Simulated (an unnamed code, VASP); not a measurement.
# The cost of calculations on B2SbAs

The system is a crystal of composition B2SbAs. A run at the HSE06 level (8 atoms, 4×4×4 k mesh) finished in 3.8 min in the unnamed code, on 4 threads of an Arm Neoverse V2.

Cell: 8 atoms, space group Cm, edges of 6.134, 6.134 and 6.159 Å, angles of 99.5°, 99.5° and 33.6°, 15.80 Å³ per atom. Single points with forces, stress and bands on a path, computed with the unnamed code. Settings: no spin polarisation. Each one ran with 4 threads of an Arm Neoverse V2.
- PBE (plane waves to 420 eV with PAW; 8×8×4 mesh): 18 s; gap 0.80 eV, pressure 1.7 GPa, largest force 0.037 eV/Å
- r²SCAN (plane waves to 500 eV with PAW; 8×8×4 mesh; also fields on a grid): 32 s; gap 0.94 eV, pressure 0.0 GPa, largest force 0.005 eV/Å
- HSE06 (plane waves to 420 eV with PAW; 4×4×4 mesh): 3.8 min; gap 1.46 eV, pressure −1.3 GPa, largest force 0.043 eV/Å
- PBE0 (plane waves to 420 eV with PAW; 4×4×4 mesh; also fields on a grid): 3.8 min; gap 2.13 eV, pressure −1.4 GPa, largest force 0.047 eV/Å

No ratio to PBE is drawn for r²SCAN, HSE06 or PBE0, since the runs differ in settings.

Starting cell: 8 atoms, space group Cm, edges of 6.165, 6.165 and 6.190 Å, angles of 99.5°, 99.5° and 33.6°, 16.03 Å³ per atom. Relaxation of cell and atoms, computed with VASP 6.6.1. Settings: plane waves to 550 eV with PAW (As, B, Sb); a 6×6×4 k mesh; no spin polarisation; r²SCAN. Result: relaxed volume 15.85 Å³/atom, gap 0.98 eV.

The HSE06 run was launched with `dft run input.yaml --threads 4 --pin off --max-ram 6451MiB --backend cpu --events-out ev --progress --plain --runs-dir out`.

Times are wall-clock times, each measured once on a host shared with other jobs, which makes it rough. The times of the unnamed code are those of a development build of December 2026. Gaps are read on the k mesh, which can miss the band edges. The results hold for the settings shown, and need not be converged.
